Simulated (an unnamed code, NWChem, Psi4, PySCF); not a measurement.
What PBE cost for S2

S2 has 2 atoms, and is taken here with a charge of −2 and with spin multiplicity 1.

Neighbour distances: S–S 2.04 Å. Single points, computed with the unnamed code. Settings: STO-3G (18 functions). Each one ran with 1 thread of an Arm Neoverse V1.

Method    Energy (hartree)  Correlation energy (hartree)  Wall time  Notes
PBE       −786.48250        –                             0.60 s
revPBE    −786.70324        –                             0.56 s
r²SCAN    −786.83202        –                             1.5 s
HF        −785.62909        –                             0.08 s
B3LYP     −786.86124        –                             0.58 s
HSE06     −786.59691        –                             0.81 s
ωB97M-V   −786.94046        –                             7.5 s
B2PLYP    −786.52564        –                             0.72 s     10 frozen orbitals
MP2       −785.64337        −0.01428                      0.08 s     10 frozen orbitals
RPA@PBE   −785.66739        −0.04009                      0.82 s     10 frozen orbitals
CCSD(T)   −785.64971        −0.02063                      0.12 s     10 frozen orbitals
CCSDT     −785.64971        −0.02063                      0.12 s     10 frozen orbitals
CCSDT(Q)  −785.64971        −0.02063                      0.14 s     10 frozen orbitals
CCSDTQ    −785.64971        −0.02063                      1.5 s      10 frozen orbitals
full CI   −785.64971        –                             0.08 s     10 frozen orbitals

On like hardware and at like settings, ωB97M-V took about 5.0 times as long as r²SCAN. No ratio to r²SCAN is drawn for the other higher levels, because of different settings or a very short run.

Another geometry was used too. Neighbour distances: S–S 2.22 Å. Single points, run with PySCF 2.14.0. Each run used 1 thread of an Arm Neoverse V2.

Method        Basis                        Energy (hartree)  HOMO–LUMO gap (eV)  Notes
MN15          cc-pVDZ-F12 (78 functions)   −798.05731        3.13                sfX2C
G₀W₀@HCTH147  aug-cc-pVQZ (168 functions)  –                 2.51                density fitting

The highest filled level lies above zero in at least one run, where the extra charge is then held only by the finite basis. The GW gap is that between quasiparticle levels.

Neighbour distances: S–S 2.04 Å. Single points, run with Psi4 1.11.

Method  Basis                     Energy (hartree)  HOMO–LUMO gap (eV)  Hardware                                             Notes
TPSS    STO-3G (18 functions)     −786.89465        5.69                1 thread, AMD EPYC 9R45 (Zen 5)                      also forces
TPSSh   def2-TZVP (74 functions)  −796.29688        3.74                1 thread, AMD EPYC 7B13 (Zen 3)                      also forces
B2PLYP  cc-pVTZ (68 functions)    −796.01758        –                   1 thread, Intel Xeon Platinum 8259CL (Cascade Lake)  10 frozen orbitals; density fitting for correlation

No ratio to TPSS/STO-3G is drawn for TPSSh/def2-TZVP or B2PLYP/cc-pVTZ, since the runs differ in hardware and settings. The highest filled level lies above zero in at least one run, where the extra charge is then held only by the finite basis.

The geometry is the same as just above. Single points, run with NWChem 7.3.0. Each one ran with 1 thread of an AMD EPYC 9R45 (Zen 5).

Method   Basis                   Energy (hartree)  Correlation energy (hartree)  HOMO–LUMO gap (eV)  Notes
PBE      def2-SVPD               −795.70652        –                             –                   also forces
TPSS     STO-3G                  −786.89466        –                             –                   also forces
B3LYP    6-31G* (36 functions)   −796.21920        –                             4.51                also forces
CCSD(T)  pcseg-1 (36 functions)  −795.11120        −0.27489                      –                   10 frozen orbitals

No ratio to PBE/def2-SVPD is drawn for TPSS/STO-3G, B3LYP/6-31G* or CCSD(T)/pcseg-1, since the runs differ in settings. The highest filled level lies above zero in at least one run, where the extra charge is then held only by the finite basis.

The G₀W₀@HCTH147/aug-cc-pVQZ run was launched with:
    OMP_NUM_THREADS=1 python run.py

Times are wall-clock times, each measured once on a shared host, where other jobs can slow it. The times of the unnamed code are those of a development build of December 2026. Unless noted, its times include a search for a lower state from other starts. Results belong to these settings; their convergence is not shown here.
